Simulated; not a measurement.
# The cost of calculations on CH5NOS

CH5NOS (SMILES CNSO) has 9 atoms, and is taken here as neutral and with spin multiplicity 1. A run at the r²SCAN-D4/def2-SVP level (85 basis functions) finished in 1.1 s, on 2 threads of an Arm Neoverse V2.

Neighbour distances include: S–O 1.66 Å, N–S 1.66 Å, C–N 1.44 Å, O–H 0.96 Å. Single points, run with an electronic-structure code. Hardware for each run: 2 threads of an Arm Neoverse V2.

| Method | Basis | Energy (hartree) | Wall time | Notes |
| --- | --- | --- | --- | --- |
| r²SCAN-D4 | def2-SVP (85 functions) | −568.85913 | 1.1 s | no search from other starts |
| HF | STO-3G (29 functions) | −561.01266 | 0.08 s |  |

No ratio is drawn from the two times, since the runs differ in settings.

The r²SCAN-D4/def2-SVP run was launched with `dft run input.yaml --threads 2 --pin off --max-ram 4350MiB --events-out events.jsonl --progress --plain --runs-dir runs`.

Each time is the wall time of a single run on a host shared with other jobs, which makes it rough. The times of the program are those of a development build of December 2026. Unless noted, its times include a search for a lower state from other starts. Results belong to these settings; their convergence is not shown here.
